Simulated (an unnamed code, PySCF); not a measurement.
# The cost of calculations on C2H4F

C2H4F (SMILES C[CH+]F) has 7 atoms, and is taken here with a charge of +1 and with spin multiplicity 1. A run at the CCSD(T)/def2-TZVPP level (149 basis functions) finished in 14 s in the unnamed code, on 2 threads of an Arm Neoverse V1. Every run below took under a minute.

Neighbour distances: C–F 1.25 Å, C–C 1.42 Å, C–H 1.09 to 1.11 Å. Single points, computed with the unnamed code. Settings: def2-TZVPP (149 functions). Each one ran with 2 threads of an Arm Neoverse V1.

| Method | Energy (hartree) | Correlation energy (hartree) | HOMO–LUMO gap (eV) | Wall time | Notes |
| --- | --- | --- | --- | --- | --- |
| PBE-D4 | −177.98272 | – | – | 1.1 s |  |
| r²SCAN-D4 | −178.09238 | – | – | 1.9 s |  |
| B3LYP-D4 | −178.19001 | – | – | 1.2 s |  |
| PBE0-D4 | −177.99060 | – | 8.28 | 1.3 s |  |
| ωB97M-V | −178.11318 | – | – | 4.1 s |  |
| CCSD(T) | −177.85489 | −0.60164 | – | 14 s | 3 frozen orbitals |

On like hardware and at like settings, r²SCAN-D4 took about 1.9 times as long as PBE-D4, ωB97M-V about 3.9 times and CCSD(T) about 13 times.

Another geometry was used too. Neighbour distances: C–F 1.25 Å, C–C 1.42 Å, C–H 1.10 to 1.12 Å. Single points, run with PySCF 2.14.0 (with in-house routines). Settings: def2-TZVP (117 functions); density fitting. Hardware for each run: 1 thread of an Arm Neoverse N1.

| Method | Energy (hartree) | HOMO–LUMO gap (eV) |
| --- | --- | --- |
| BP86-D3(BJ) | −178.18353 | 5.33 |
| TPSS-D3(BJ) | −178.21035 | 5.65 |
| HF | −177.25112 | 16.72 |
| PBE0-D3(BJ) | −177.98982 | 8.23 |

No ratio to BP86-D3(BJ) is drawn for TPSS-D3(BJ) or PBE0-D3(BJ), because of different settings or a very short run.

The CCSD(T)/def2-TZVPP run was launched with `dft run in.yaml --threads 2 --pin off --events-out ev --progress --plain --max-ram 4352MiB`.

Each time is the wall time of a single run on a shared host, where other jobs can slow it. The times of the unnamed code are those of a development build of December 2026. Unless noted, its times include a search for a lower state from other starts. Results belong to these settings; their convergence is not shown here.
